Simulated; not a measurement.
# How long does PBE0 take for C5Si4?

C5Si4 has 9 atoms, and is taken here as neutral and with spin multiplicity 3, which need not be its ground state. A run at the PBE0-D4/def2-TZVP level (303 basis functions) needed 30 s, on 4 threads of an Intel Xeon Platinum 8488C (Sapphire Rapids). Every run below took under a minute.

Neighbour distances: Si–Si 2.64 to 2.65 Å, Si–C 1.81 to 2.29 Å, C–C 1.42 to 1.44 Å. Single points, run with an electronic-structure code. Settings: def2-TZVP (303 functions); unrestricted; no search from other starts. Each one ran with 4 threads of an Intel Xeon Platinum 8488C (Sapphire Rapids).

| Method | Energy (hartree) | Wall time | Notes |
| --- | --- | --- | --- |
| PBE-D4 | −1347.53250 | 9.0 s | started from an earlier run |
| r²SCAN-D4 | −1348.10405 | 16 s | started from an earlier run |
| PBE0-D4 | −1347.61873 | 30 s |  |

No ratio to PBE-D4 is drawn for r²SCAN-D4 or PBE0-D4, because of different settings or a start from an earlier run.

The PBE0-D4 run was launched with `dft run in.yaml --threads 4 --pin off --events-out ev --progress --plain --max-ram 4787MiB`.

Each time is the wall time of a single run on a host shared with other jobs, which makes it rough. The times of the program are those of a development build of December 2026. Results belong to these settings; their convergence is not shown here.
